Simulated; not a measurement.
# How long does CCSD(T) take for HgH2O2?

HgH2O2 has 5 atoms, and is taken here as neutral and with spin multiplicity 1. A run at the CCSD(T)/def2-TZVPP level (149 basis functions) took 23 s, on 4 threads of an Arm Neoverse V2, building on an earlier run.

Neighbour distances: Hg–O 1.97 Å, O–H 0.97 Å. Single points, run with an electronic-structure code. Settings: no search from other starts; core potential; started from an earlier run. Each run used 4 threads of an Arm Neoverse V2.

| Method | Basis | Energy (hartree) | Correlation energy (hartree) | HOMO–LUMO gap (eV) | Dipole (D) | Wall time | Notes |
| --- | --- | --- | --- | --- | --- | --- | --- |
| PBE-D4 | def2-TZVP (117 functions) | −305.07476 | – | 4.43 | – | 0.60 s |  |
| revPBE-D4 | def2-TZVP (117 functions) | −305.23315 | – | 4.45 | – | 0.60 s |  |
| B97M-V | def2-TZVP (117 functions) | −305.13099 | – | 5.05 | – | 2.2 s |  |
| r²SCAN-D4 | def2-TZVP (117 functions) | −305.18521 | – | 5.02 | 2.08 | 1.4 s | also forces |
| HF | def2-TZVP (117 functions) | −303.44025 | – | 14.00 | – | 0.30 s |  |
| B3LYP-D4 | def2-TZVP (117 functions) | −305.24776 | – | 6.46 | – | 0.65 s |  |
| BHLYP-D4 | def2-TZVP (117 functions) | −304.97630 | – | 9.52 | – | 0.75 s |  |
| LC-ωPBE | def2-TZVP (117 functions) | −305.12430 | – | 12.06 | – | 0.70 s |  |
| MP2 | def2-TZVP (117 functions) | −304.38818 | −0.94793 | – | – | 0.45 s | 2 frozen orbitals |
| RPA@PBE | def2-TZVP (117 functions) | −304.70590 | −1.31960 | – | – | 1.1 s | 2 frozen orbitals |
| CCSD(T) | def2-TZVPP (149 functions) | −304.60115 | −1.15544 | – | – | 23 s | 2 frozen orbitals |

No ratio to PBE-D4/def2-TZVP is drawn for the higher levels, because of different settings or a start from an earlier run.

The CCSD(T)/def2-TZVPP run was launched with `dft run in.yaml --threads 4 --pin off --events-out ev --progress --plain --max-ram 3916MiB`.

Each time is the wall time of a single run on a shared host, where other jobs can slow it. The times of the program are those of a development build of December 2026. The results hold for the settings shown, and need not be converged.
